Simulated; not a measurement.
# What PBE and r²SCAN cost for CdO3

The system is a crystal of composition CdO3. A run at the r²SCAN level (8 atoms, 8×8×4 k mesh) needed 57 s, on 1 thread of an Intel Xeon Platinum 8259CL (Cascade Lake). Every run below took under five minutes.

Cell: 8 atoms, space group P2_1/m, edges of 4.349, 3.857 and 7.809 Å, angles of 90°, 108.4° and 90°, 15.54 Å³ per atom. Single points with forces and stress, computed with an electronic-structure code. Settings: an 8×8×4 k mesh; no spin polarisation. Each run used 1 thread of an Intel Xeon Platinum 8259CL (Cascade Lake).

| Method | Basis | Gap (eV) | Pressure (GPa) | Largest force (eV/Å) | Wall time | Notes |
| --- | --- | --- | --- | --- | --- | --- |
| PBE | PAW, 420 eV | none | 0.0 | 0.009 | 3.1 min | also bands on a path, DOS, Bader charges, populations and fields on a grid |
| r²SCAN | PAW, 500 eV | none | −3.8 | 0.649 | 57 s |  |

No cost ratio is given, since the runs differ in settings.

The r²SCAN run was launched with `dft run input.yaml --threads 1 --pin off --max-ram 2560MiB --backend cpu --events-out ev --progress --plain --runs-dir out`.

Times are wall-clock times, each measured once on a shared host, where other jobs can slow it. The program was a development build of December 2026, and later builds may differ in speed. Results belong to these settings; their convergence is not shown here.
